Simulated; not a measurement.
# What revPBE and B3LYP cost for AlSiH6O2F

AlSiH6O2F has 11 atoms, and is taken here as neutral and with spin multiplicity 1. A geometry optimisation at the B3LYP-D4/def2-SVP level (108 basis functions) took 38 s, on 2 threads of an Arm Neoverse V2. Every run below took under a minute.

Neighbour distances at the start include: Al–Si 2.35 Å, Al–O 1.70 Å, Si–H 1.49 to 1.51 Å, F–H 0.93 Å. No bond of normal length joins AlSiH5O2 and HF, which come within 1.82 Å. Geometry optimisation, run with an electronic-structure code. Settings: def2-SVP (108 functions). B3LYP-D4 took 38 s on 2 threads of an Arm Neoverse V2. Result: energy −785.62355 hartree, dipole 1.82 D.

Neighbour distances at the start include: Al–Si 2.35 Å, Al–O 1.72 to 1.73 Å, Si–H 1.51 to 1.53 Å, F–H 0.94 Å. No bond of normal length joins AlSiH5O2 and HF, which come within 1.79 Å. Geometry optimisation, run with an electronic-structure code. Settings: def2-SVP (108 functions). revPBE-D4 took 9.1 s on 4 threads of an AMD EPYC 9R45 (Zen 5). Result: energy −785.38383 hartree, dipole 1.61 D.

The B3LYP-D4 run was launched with `dft run input.yaml --threads 2 --pin off --max-ram 3072MiB --backend cpu --events-out ev --progress --plain --runs-dir out`.

Times are wall-clock times, each measured once on a shared host, where other jobs can slow it. The program was a development build of December 2026, and later builds may differ in speed. Unless noted, its times include a search for a lower state from other starts. Results belong to these settings; their convergence is not shown here.
